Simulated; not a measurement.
# C3H8ClSi at 3 levels of theory: results, times and hardware

C3H8ClSi (SMILES C[CH][SiH](C)Cl) has 13 atoms, and is taken here as neutral and with spin multiplicity 2. A run at the CCSD(T)/def2-SVP level (118 basis functions) needed 53 s, on 2 threads of an Arm Neoverse V2. Every run below took under a minute.

Neighbour distances include: Si–Cl 2.11 Å, Si–C 1.85 to 1.88 Å, C–C 1.50 Å, Si–H 1.49 Å. Single points, run with an electronic-structure code. Settings: unrestricted. Each run used 2 threads of an Arm Neoverse V2.

| Method | Basis | Energy (hartree) | Correlation energy (hartree) | Wall time | Notes |
| --- | --- | --- | --- | --- | --- |
| MP2 | def2-TZVPP (289 functions) | −867.60545 | −0.80521 | 13 s | 13 frozen orbitals |
| CCSD(T) | def2-SVP (118 functions) | −867.12760 | −0.71984 | 53 s | 13 frozen orbitals |

No ratio is drawn from the two times, since the runs differ in settings.

Another geometry was used too. Neighbour distances include: Si–Cl 2.04 Å, Si–C 1.85 to 1.90 Å, C–C 1.48 Å, Si–H 1.47 Å. Single point, computed with an electronic-structure code. Settings: def2-SVP (118 functions); unrestricted; no search from other starts. r²SCAN-D4 took 3.9 s on 2 threads of an Arm Neoverse V2. Result: energy −868.38910 hartree.

The CCSD(T)/def2-SVP run was launched with `dft run input.yaml --threads 2 --pin off --max-ram 4350MiB --events-out events.jsonl --progress --plain --runs-dir runs`.

Times are wall-clock times, each measured once on a host shared with other jobs, which makes it rough. The program was a development build of December 2026, and later builds may differ in speed. Unless noted, its times include a search for a lower state from other starts. Results belong to these settings; their convergence is not shown here.
